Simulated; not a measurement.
# What PBE and CCSD(T) cost for ZrAl6

ZrAl6 has 7 atoms, and is taken here with a charge of +1 and with spin multiplicity 2. A run at the CCSD(T)/def2-SVP level (139 basis functions) finished in 53 s, on 4 threads of an Arm Neoverse V1, building on an earlier run.

Neighbour distances: Zr–Al 2.69 Å, Al–Al 2.52 to 2.84 Å. Single points, run with an electronic-structure code. Settings: unrestricted; no search from other starts. Each one ran with 4 threads of an Arm Neoverse V1.

| Method | Basis | Energy (hartree) | Correlation energy (hartree) | Wall time | Notes |
| --- | --- | --- | --- | --- | --- |
| BLYP-D4 | def2-TZVP (262 functions) | −1501.46043 | – | 16 s | core potential; started from an earlier run |
| PBE-D4 | def2-TZVP (262 functions) | −1500.70688 | – | 17 s | core potential; started from an earlier run; also forces |
| r²SCAN-D4 | def2-TZVP (262 functions) | −1501.32188 | – | 96 s | core potential; started from an earlier run |
| HF | STO-3G (81 functions) | −4936.95944 | – | 4.2 s |  |
| PBE0-D4 | def2-TZVP (262 functions) | −1500.77842 | – | 1.8 min | core potential; started from an earlier run |
| ωB97X-V | def2-TZVP (262 functions) | −1501.09256 | – | 1.7 min | core potential; started from an earlier run |
| MP2 | def2-TZVP (262 functions) | −1498.50595 | −0.74352 | 21 s | 30 frozen orbitals; core potential; started from an earlier run |
| CCSD(T) | def2-SVP (139 functions) | −1497.94561 | −0.71072 | 53 s | 30 frozen orbitals; core potential; started from an earlier run |

No ratio to PBE-D4/def2-TZVP is drawn for the higher levels, since the runs differ in settings. ⟨S²⟩ of the unrestricted determinant reaches 3.39, against 0.75 for a pure spin state. The T1 diagnostic reaches 0.096, so coupled cluster is less dependable here than usual.

The CCSD(T)/def2-SVP run was launched with `dft run in.yaml --threads 4 --pin off --events-out ev --progress --plain --max-ram 4787MiB`.

Times are wall-clock times, each measured once on a shared host, where other jobs can slow it. The program was a development build of December 2026, and later builds may differ in speed. Results belong to these settings; their convergence is not shown here.
